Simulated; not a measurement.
# What HF and B3LYP cost for BNH4OCl

BNH4OCl has 8 atoms, and is taken here as neutral and with spin multiplicity 2. A geometry optimisation at the B3LYP/def2-SVP level (80 basis functions) took 97 s, on 2 threads of an Arm Neoverse V1. Every run below took under five minutes.

Neighbour distances at the start include: B–Cl 1.78 Å, B–N 1.39 Å, O–H 0.98 Å, N–H 1.01 Å. No bond of normal length joins BNH3Cl and HO, which come within 2.21 Å. Geometry optimisation, run with an electronic-structure code. Settings: def2-SVP (80 functions); unrestricted. B3LYP took 97 s on 2 threads of an Arm Neoverse V1. Result: energy −617.18434 hartree, dipole 1.58 D.

Neighbour distances at the start include: B–Cl 1.78 Å, B–N 1.38 Å, O–H 0.96 Å, N–H 0.99 to 1.00 Å. No bond of normal length joins BNH3Cl and HO, which come within 2.22 Å. Geometry optimisation, run with an electronic-structure code. Settings: 6-31G* (72 functions); unrestricted. HF took 70 s on 1 thread of an Arm Neoverse V2. Result: energy −615.83639 hartree, dipole 2.69 D.

The B3LYP/def2-SVP run was launched with `dft run input.yaml --threads 2 --pin off --max-ram 3072MiB --backend cpu --events-out ev --progress --plain --runs-dir out`.

Times are wall-clock times, each measured once on a shared host, where other jobs can slow it. The times of the program are those of a development build of December 2026. Unless noted, its times include a search for a lower state from other starts. Results belong to these settings; their convergence is not shown here.
